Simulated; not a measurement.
# Timings for CuSi47C48H: PBE, HSE06 and more

The system is a supercell of composition CuSi47C48H with a charge of −1 per cell. A run at the HSE06 level (97 atoms, 1×1×1 shifted k mesh) finished in 11 min, on 8 threads of an AMD EPYC 7R43 (Zen 3), building on an earlier run.

Cell: 97 atoms, edges of 10.718, 10.718 and 10.129 Å, angles of 90°, 90° and 120°, 10.39 Å³ per atom. Single points with forces, run with an electronic-structure code. Settings: spin-polarised; total moment held. Each one ran with 8 threads of an AMD EPYC 7R43 (Zen 3).

| Method | Basis | k mesh | Gap (eV) | Largest force (eV/Å) | Net moment (μB) | Wall time | Notes |
| --- | --- | --- | --- | --- | --- | --- | --- |
| PBE | PAW (an earlier set), 420 eV | 2×2×2 shifted | 0.15 | 0.052 | 1.00 | 2.0 min | started from an earlier run; also populations, field gradients and analysis of states |
| r²SCAN | PAW (an earlier set), 500 eV | 1×1×1 shifted | 0.43 | 0.439 | 1.00 | 59 s |  |
| HSE06 | PAW (an earlier set), 420 eV | 1×1×1 shifted | – | 0.461 | – | 11 min | started from an earlier run; also populations, field gradients and analysis of states |

No ratio to PBE is drawn for r²SCAN or HSE06, since the runs differ in settings. At one k point in this cell, the results of HSE06 may be off.

The HSE06 run was launched with `dft run input.yaml --threads 8 --pin off --max-ram 18841MiB --backend cpu --events-out ev --progress --plain --runs-dir out`.

Each time is the wall time of a single run on a shared host, where other jobs can slow it. The program was a development build of December 2026, and later builds may differ in speed. With spin, its times can include a search for a lower state. Gaps lie between the cell's highest filled and lowest empty level on the k mesh. Results belong to these settings; their convergence is not shown here.
